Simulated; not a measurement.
# C12H4AuF21S at 3 levels of theory: results, times and hardware

C12H4AuF21S has 39 atoms, and is taken here with a charge of −1 and with spin multiplicity 2. A run at the PBE0-D4/def2-SVP level (532 basis functions) took 11 s, on one NVIDIA H100 GPU and 2 threads of an AMD EPYC 7R13 (Zen 3).

Neighbour distances include: Au–S 2.28 Å, C–S 1.83 Å, C–F 1.34 to 1.37 Å, C–C 1.52 to 1.58 Å. Single points, computed with an electronic-structure code. Settings: def2-SVP (532 functions); unrestricted; no search from other starts; density fitting; core potential. Hardware for each run: one NVIDIA H100 GPU and 2 threads of an AMD EPYC 7R13 (Zen 3).

| Method | Energy (hartree) | Wall time | Notes |
| --- | --- | --- | --- |
| PBE-D4 | −3085.72221 | 11 s | started from an earlier run |
| PBE0-D4 | −3085.69368 | 11 s |  |
| ωB97X-V | −3087.40779 | 16 s | started from an earlier run |

No ratio to PBE-D4 is drawn for PBE0-D4 or ωB97X-V, because of different settings or a start from an earlier run. The highest filled level lies above zero in at least one run, where the extra charge is then held only by the finite basis.

The PBE0-D4 run was launched with `dft run in.yaml --threads 2 --pin off --events-out ev --progress --plain --max-ram 32768MiB --backend cuda --devices 0, --max-vram 18GiB`.

Each time is the wall time of a single run on a shared host, where other jobs can slow it. Other jobs may have used the GPU too. The times of the program are those of a development build of December 2026. Results belong to these settings; their convergence is not shown here.
